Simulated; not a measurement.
# What PBE and r²SCAN cost for Cu2ZnGeTe4

The system is a crystal of composition Cu2ZnGeTe4. A run at the r²SCAN level (8 atoms, 6×6×6 k mesh) took 3.6 min, on 2 threads of an Arm Neoverse N1.

Cell: 8 atoms, space group I-4, edges of 6.124, 6.124 and 7.471 Å, angles of 114.2°, 114.2° and 90°, 28.54 Å³ per atom. Single points with forces, stress, Bader charges and fields on a grid, run with an electronic-structure code. Settings: plane waves to 500 eV with PAW; a 6×6×6 k mesh; no spin polarisation. Each run used 2 threads of an Arm Neoverse N1.

| Method | Gap (eV) | Pressure (GPa) | Largest force (eV/Å) | Wall time |
| --- | --- | --- | --- | --- |
| PBE | none | −0.7 | 0.105 | 2.7 min |
| r²SCAN | none | −2.4 | 0.107 | 3.6 min |

No cost ratio is given, since the runs differ in settings.

Starting cell: 8 atoms, space group I-4, edges of 7.302 Å, angles of 131.7°, 131.7° and 70.7°, 26.56 Å³ per atom. Relaxation of cell and atoms, computed with an electronic-structure code. Settings: plane waves to 500 eV with PAW; a 6×6×6 k mesh; no spin polarisation. r²SCAN+rVV10 took 3.1 min on 4 threads of an Arm Neoverse V1. Result: relaxed volume 26.76 Å³/atom, gap 0.04 eV.

The r²SCAN run was launched with `dft run input.yaml --threads 2 --pin off --max-ram 4096MiB --backend cpu --events-out ev --progress --plain --runs-dir out`.

Each time is the wall time of a single run on a host shared with other jobs, which makes it rough. The program was a development build of December 2026, and later builds may differ in speed. Gaps are read on the k mesh, which can miss the band edges. The results hold for the settings shown, and need not be converged.
